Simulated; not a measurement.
# Timings for C3H5Cl2: r²SCAN, CCSD(T) and more

C3H5Cl2 (SMILES CC(Cl)[CH]Cl) has 10 atoms, and is taken here as neutral and with spin multiplicity 2. A run at the CCSD(T)/def2-SVP level (103 basis functions) needed 47 s, on 2 threads of an Intel Xeon at 2.5 GHz (Skylake/Cascade Lake).

Neighbour distances: C–Cl 1.71 to 1.88 Å, C–C 1.47 to 1.52 Å, C–H 1.09 to 1.10 Å. Single points, run with an electronic-structure code. Settings: unrestricted. Each one ran with 2 threads of an Intel Xeon at 2.5 GHz (Skylake/Cascade Lake).

| Method | Basis | Energy (hartree) | Correlation energy (hartree) | Dipole (D) | Wall time | Notes |
| --- | --- | --- | --- | --- | --- | --- |
| PBE0 | def2-TZVPD (248 functions) | −1037.30509 | – | 2.40 | 32 s | also forces |
| MP2 | def2-TZVPP (247 functions) | −1036.40786 | −0.86581 | – | 20 s | 13 frozen orbitals |
| CCSD(T) | def2-SVP (103 functions) | −1035.84202 | −0.74793 | – | 47 s | 13 frozen orbitals |

No ratio to PBE0/def2-TZVPD is drawn for MP2/def2-TZVPP or CCSD(T)/def2-SVP, since the runs differ in settings.

Another geometry was used too. Neighbour distances: C–Cl 1.69 to 1.90 Å, C–C 1.44 to 1.51 Å, C–H 1.08 to 1.09 Å. Single point, run with an electronic-structure code. Settings: def2-SVP (103 functions); unrestricted; no search from other starts. r²SCAN-D4 took 4.5 s on 2 threads of an Intel Xeon at 2.5 GHz (Skylake/Cascade Lake). Result: energy −1037.17385 hartree.

The CCSD(T)/def2-SVP run was launched with `dft run input.yaml --threads 2 --pin off --max-ram 4350MiB --events-out events.jsonl --progress --plain --runs-dir runs`.

Each time is the wall time of a single run on a host shared with other jobs, which makes it rough. The program was a development build of December 2026, and later builds may differ in speed. Unless noted, its times include a search for a lower state from other starts. Results belong to these settings; their convergence is not shown here.
